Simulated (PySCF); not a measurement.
What WP04 and CAM-B3LYP cost for C7H8FN

C7H8FN (SMILES NCc1ccc(F)cc1) has 17 atoms, and is taken here as neutral and with spin multiplicity 1. A run at the CAM-B3LYP/def2-SVPD level (247 basis functions) took 23 s in PySCF, on 1 thread of an Arm Neoverse V1.

Neighbour distances include: C–F 1.33 Å, C–N 1.45 Å, C–C 1.39 to 1.51 Å, N–H 1.02 Å. NMR calculation, run with PySCF 2.14.0 (with in-house routines). Settings: pcSseg-1 (193 functions); density fitting; continuum solvent, chloroform. WP04 took 26 s on 1 thread of an Arm Neoverse V1. Result: mean C shielding 47.5 ppm, mean H shielding 26.71 ppm, HOMO–LUMO gap 5.43 eV.

The geometry is the same as above. Single point, run with PySCF 2.14.0 (with in-house routines). Settings: def2-SVPD (247 functions); density fitting; continuum solvent, chloroform. CAM-B3LYP took 23 s on 1 thread of an Arm Neoverse V1. Result: energy −425.66497 hartree, HOMO–LUMO gap 8.63 eV, dipole 3.47 D.

Each time is the wall time of a single run on a host shared with other jobs, which makes it rough. The results hold for the settings shown, and need not be converged.
